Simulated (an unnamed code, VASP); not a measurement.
# RbSrCO3F at 4 levels of theory: results, times and hardware

The system is a crystal of composition RbSrCO3F. A run at the HSE06 level (7 atoms, 6×6×4 k mesh) finished in 2.3 min in the unnamed code, on 2 threads of an AMD EPYC 9R45 (Zen 5).

Cell: 7 atoms, space group P-6m2, edges of 5.292, 5.292 and 4.795 Å, angles of 90°, 90° and 120°, 16.61 Å³ per atom. Single points with forces, stress, DOS, Bader charges, populations and fields on a grid, run with the unnamed code. Settings: no spin polarisation. Each run used 2 threads of an AMD EPYC 9R45 (Zen 5).
- r²SCAN (plane waves to 500 eV with PAW (an earlier set); 6×6×6 mesh; also bands on a path): 29 s; gap 4.77 eV, pressure 0.0 GPa, largest force 0.004 eV/Å
- HSE06 (plane waves to 420 eV with PAW (an earlier set); 6×6×4 mesh; also bands on a path): 2.3 min; gap 5.96 eV, pressure −0.2 GPa, largest force 0.498 eV/Å
- PBE0 (plane waves to 420 eV with PAW (an earlier set); 6×6×4 mesh): 73 s; gap 6.72 eV, pressure −0.2 GPa, largest force 0.497 eV/Å

No ratio to r²SCAN is drawn for HSE06 or PBE0, since the runs differ in settings.

Starting cell: 7 atoms, space group P-6m2, edges of 5.300, 5.300 and 4.790 Å, angles of 90°, 90° and 120°, 16.65 Å³ per atom. Relaxation of cell and atoms, run with the unnamed code. Settings: plane waves to 500 eV with PAW (an earlier set); a 6×6×6 k mesh; no spin polarisation. r²SCAN took 17 s on 2 threads of an AMD EPYC 9R45 (Zen 5). Result: relaxed volume 16.61 Å³/atom, gap 4.77 eV.

Another cell: 7 atoms, space group P-6m2, edges of 5.375, 5.375 and 4.865 Å, angles of 90°, 90° and 120°, 17.39 Å³ per atom. Single point with forces, stress and fields on a grid, run with VASP 6.6.1. Settings: plane waves to 600 eV with PAW (C, F, O, Rb_sv, Sr_sv); a 3×3×3 k mesh; no spin polarisation; PBE with 1 MPI rank on an Intel Xeon Platinum 8375C (Ice Lake). Result: gap 4.13 eV, pressure −0.4 GPa, largest force 0.059 eV/Å.

The HSE06 run was launched with `dft run input.yaml --threads 2 --pin off --max-ram 5632MiB --backend cpu --events-out ev --progress --plain --runs-dir out`.

Times are wall-clock times, each measured once on a host shared with other jobs, which makes it rough. The times of the unnamed code are those of a development build of December 2026. Gaps are read on the k mesh, which can miss the band edges. Results belong to these settings; their convergence is not shown here.
